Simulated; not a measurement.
Timings for CHGeN: PBE, CCSDT(Q) and more

CHGeN has 4 atoms, and is taken here with a charge of +1 and with spin multiplicity 2. A run at the CCSDT(Q)/cc-pVDZ level (60 basis functions) finished in 59 s, on 1 thread of an Arm Neoverse V2. Every run below took under a minute.

Neighbour distances: Ge–N 2.23 Å, Ge–C 2.12 Å, C–N 1.23 Å, N–H 1.01 Å. Single points, computed with an electronic-structure code. Each one ran with 1 thread of an Arm Neoverse V2.

Method         Basis                    Energy (hartree)  Correlation energy (hartree)  Wall time  Notes
LDA            cc-pVDZ (60 functions)   −2166.08379       –                             1.9 s      unrestricted
PBE            cc-pVDZ (60 functions)   −2169.63206       –                             3.6 s      unrestricted
r²SCAN         cc-pVDZ (60 functions)   −2169.98353       –                             10 s       unrestricted; also forces
HF             cc-pVDZ (60 functions)   −2167.89332       –                             2.7 s      unrestricted
B3LYP          cc-pVDZ (60 functions)   −2170.09924       –                             2.8 s      unrestricted
PBE0           cc-pVDZ (60 functions)   −2169.67842       –                             3.2 s      unrestricted; also forces
r²SCANh        cc-pVDZ (60 functions)   −2169.96877       –                             6.5 s      unrestricted
B2PLYP         cc-pVDZ (60 functions)   −2169.54901       –                             6.0 s      16 frozen orbitals; unrestricted
MP2            def2-SVP (65 functions)  −2167.89912       −0.32360                      2.3 s      16 frozen orbitals; unrestricted; no search from other starts; also forces
RPA@PBE        cc-pVDZ (60 functions)   −2168.39652       −0.53967                      6.0 s      16 frozen orbitals; unrestricted
MRCISD+Q(9,9)  cc-pVDZ (60 functions)   −2168.25932       –                             21 s       frozen core; restricted open-shell
CCSD(T)        cc-pVDZ (60 functions)   −2168.26002       −0.36670                      14 s       16 frozen orbitals; unrestricted; also forces
CCSDT(Q)       cc-pVDZ (60 functions)   −2168.26281       −0.36949                      59 s       16 frozen orbitals; unrestricted

No ratio to PBE/cc-pVDZ is drawn for the higher levels, because of different settings or searches for a lower state. CCSDT(Q)/cc-pVDZ lies 2.79 millihartree below CCSD(T)/cc-pVDZ.

The CCSDT(Q)/cc-pVDZ run was launched with:
    dft run in.yaml --threads 1 --pin off --events-out ev --progress --plain --max-ram 2393MiB

Each time is the wall time of a single run on a host shared with other jobs, which makes it rough. The program was a development build of December 2026, and later builds may differ in speed. Unless noted, its times include a search for a lower state from other starts. The results hold for the settings shown, and need not be converged.
